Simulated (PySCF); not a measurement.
# How long does PBE0 take for C4H11ClOSi2?

C4H11ClOSi2 (SMILES [SiH3]C[Si]1(Cl)CCCO1) has 19 atoms, and is taken here as neutral and with spin multiplicity 1. An NMR calculation at the PBE0/pcSseg-1 level (212 basis functions) needed 28 s in PySCF, on 1 thread of an Intel Xeon 6975P-C (Granite Rapids). Every run below took under a minute.

Neighbour distances include: Si–Cl 2.08 Å, Si–O 1.67 Å, Si–C 1.85 to 1.89 Å, C–O 1.42 Å. TDDFT calculation with polarisability, computed with PySCF 2.14.0 (with in-house routines). Settings: def2-SVPD (266 functions); density fitting; continuum solvent, acetonitrile. CAM-B3LYP (6 singlets) took 54 s on 1 thread of an Intel Xeon 6975P-C (Granite Rapids). Result: lowest singlet excitation 7.74 eV, HOMO–LUMO gap 10.51 eV.

The geometry is the same as above. NMR calculation, computed with PySCF 2.14.0 (with in-house routines). Settings: pcSseg-1 (212 functions); density fitting; continuum solvent, water. PBE0 took 28 s on 1 thread of an Intel Xeon 6975P-C (Granite Rapids). Result: mean C shielding 157.2 ppm, mean H shielding 28.84 ppm, HOMO–LUMO gap 8.96 eV.

Times are wall-clock times, each measured once on a shared host, where other jobs can slow it. The results hold for the settings shown, and need not be converged.
